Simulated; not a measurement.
# The cost of calculations on CH3FS

CH3FS (SMILES C=[SH]F) has 6 atoms, and is taken here as neutral and with spin multiplicity 1. A run at the r²SCAN-D4/def2-SVP level (61 basis functions) took 0.64 s, on 1 thread of an Intel Xeon 6975P-C (Granite Rapids).

Neighbour distances: S–F 1.85 Å, C–S 1.62 Å, S–H 1.35 Å, C–H 1.07 Å. Single points, computed with an electronic-structure code. Each one ran with 1 thread of an Intel Xeon 6975P-C (Granite Rapids).
- r²SCAN-D4 (def2-SVP, 61 functions; no search from other starts): 0.64 s; energy −537.52513 hartree
- HF (STO-3G, 22 functions): 0.08 s; energy −530.11515 hartree

No cost ratio is given, since the runs differ in settings.

The r²SCAN-D4/def2-SVP run was launched with `dft run input.yaml --threads 1 --pin off --max-ram 2610MiB --events-out events.jsonl --progress --plain --runs-dir runs`.

Times are wall-clock times, each measured once on a host shared with other jobs, which makes it rough. The program was a development build of December 2026, and later builds may differ in speed. Unless noted, its times include a search for a lower state from other starts. The results hold for the settings shown, and need not be converged.
